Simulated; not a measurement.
# How long does r²SCAN take for GdCd2?

The system is a crystal of composition GdCd2. A relaxation of cell and atoms at the r²SCAN level (3 atoms, 12×12×14 k mesh) took 2.2 min, on 4 threads of an Arm Neoverse V1. Every run below took under five minutes.

Starting cell: 3 atoms, space group P6/mmm, edges of 4.965, 4.965 and 3.481 Å, angles of 90°, 90° and 120°, 24.77 Å³ per atom. Relaxations of cell and atoms, computed with an electronic-structure code. Further output: populations. Settings: a 12×12×14 k mesh; spin-polarised.

| Method | Basis | Relaxed volume (Å³/atom) | Gap (eV) | Net moment (μB) | Wall time | Hardware |
| --- | --- | --- | --- | --- | --- | --- |
| PBE | PAW, 420 eV | 25.27 | none | 7.45 | 3.6 min | 1 thread, Arm Neoverse V1 |
| r²SCAN | PAW, 500 eV | 24.61 | none | 7.76 | 2.2 min | 4 threads, Arm Neoverse V1 |

No ratio is drawn from the two times, since the runs differ in hardware and settings.

The r²SCAN run was launched with `dft run input.yaml --threads 4 --pin off --max-ram 8192MiB --backend cpu --events-out ev --progress --plain --runs-dir out`.

Each time is the wall time of a single run on a host shared with other jobs, which makes it rough. The program was a development build of December 2026, and later builds may differ in speed. With spin, its times can include a search for a lower state. Some runs may not have reached the lowest state. Results belong to these settings; their convergence is not shown here.
